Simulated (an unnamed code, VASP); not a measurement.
# How long does HSE06 take for Ca2Cd4F12?

The system is an interface cell of composition Ca2Cd4F12. A run at the HSE06 level (18 atoms, 4×4×1 k mesh) took 59 s in the unnamed code, on 7 threads of an Arm Neoverse V2.

Cell: 18 atoms, edges of 3.833, 3.833 and 16.136 Å, angles of 90°. Single point with forces, populations and analysis of states, computed with the unnamed code. Settings: plane waves to 420 eV with PAW; a 4×4×1 k mesh; no spin polarisation. HSE06 took 59 s on 7 threads of an Arm Neoverse V2. Result: gap 5.56 eV, largest force 0.030 eV/Å.

The cell is the same as above. Single point with forces and stress, run with VASP 6.6.1. Settings: plane waves to 520 eV with PAW (Ca_sv, Cd, F); a 6×6×1 k mesh; no spin polarisation; PBEsol. Result: gap 3.30 eV, largest force 0.019 eV/Å.

The HSE06 run was launched with `dft run in.yaml --threads 7 --pin off --max-ram 13300MiB --runs-dir r --events-out ev --progress --plain`.

Times are wall-clock times, each measured once on a host shared with other jobs, which makes it rough. The times of the unnamed code are those of a development build of December 2026. Gaps lie between the cell's highest filled and lowest empty level on the k mesh. Results belong to these settings; their convergence is not shown here.
